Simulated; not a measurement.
# What HF and r²SCAN cost for C5H7BrF2

C5H7BrF2 (SMILES CC(=C(F)Br)C(C)F) has 15 atoms, and is taken here as neutral and with spin multiplicity 1. A run at the r²SCAN-D4/def2-SVP level (165 basis functions) took 2.1 s, on 4 threads of an Arm Neoverse V2.

Neighbour distances: C–Br 1.89 Å, C–F 1.33 to 1.38 Å, C–C 1.33 to 1.52 Å, C–H 1.09 to 1.10 Å. Single points, run with an electronic-structure code. Hardware for each run: 4 threads of an Arm Neoverse V2.
- r²SCAN-D4 (def2-SVP, 165 functions; no search from other starts): 2.1 s; energy −2967.74050 hartree
- HF (STO-3G, 60 functions): 0.24 s; energy −2931.82566 hartree

No ratio is drawn from the two times, since the runs differ in settings.

The r²SCAN-D4/def2-SVP run was launched with `dft run input.yaml --threads 4 --pin off --max-ram 7830MiB --events-out events.jsonl --progress --plain --runs-dir runs`.

Each time is the wall time of a single run on a shared host, where other jobs can slow it. The program was a development build of December 2026, and later builds may differ in speed. Unless noted, its times include a search for a lower state from other starts. The results hold for the settings shown, and need not be converged.
